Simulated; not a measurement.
# What PBE and CCSD(T) cost for C2H12AlNO3Si

C2H12AlNO3Si has 20 atoms, and is taken here as neutral and with spin multiplicity 1. A run at the CCSD(T)/def2-TZVPP level needed 19 s, on one NVIDIA H100 GPU and 4 threads of an AMD EPYC 7R13 (Zen 3).

Neighbour distances include: Si–O 1.82 Å, Si–N 2.09 Å, Al–O 1.71 to 1.86 Å, Al–N 1.92 Å. Single points, run with an electronic-structure code. Settings: def2-TZVPP. Each one ran with one NVIDIA H100 GPU and 4 threads of an AMD EPYC 7R13 (Zen 3).

| Method | Energy (hartree) | Dipole (D) | Wall time | Notes |
| --- | --- | --- | --- | --- |
| PBE-D4 | −895.46199 | 0.52 | 2.6 s | also forces |
| r²SCAN-D4 | −895.92892 | 0.53 | 3.2 s | also forces |
| B3LYP-D4 | −896.24712 | 0.57 | 3.4 s | also forces |
| PBE0-D4 | −895.53397 | 0.57 | 2.7 s | also forces |
| ωB97M-V | −895.99026 | 0.56 | 4.6 s | also forces |
| B2PLYP | −895.66348 | – | 3.2 s |  |
| MP2 | −894.51567 | – | 2.6 s |  |
| CCSD(T) | −894.62916 | – | 19 s |  |

No ratio to PBE-D4 is drawn for the higher levels, because of different settings or a GPU on a shared host.

Times are wall-clock times, each measured once on a shared host, where other jobs can slow it. Other jobs may have used the GPU too. The times of the program are those of a development build of December 2026. Unless noted, its times include a search for a lower state from other starts. The results hold for the settings shown, and need not be converged.
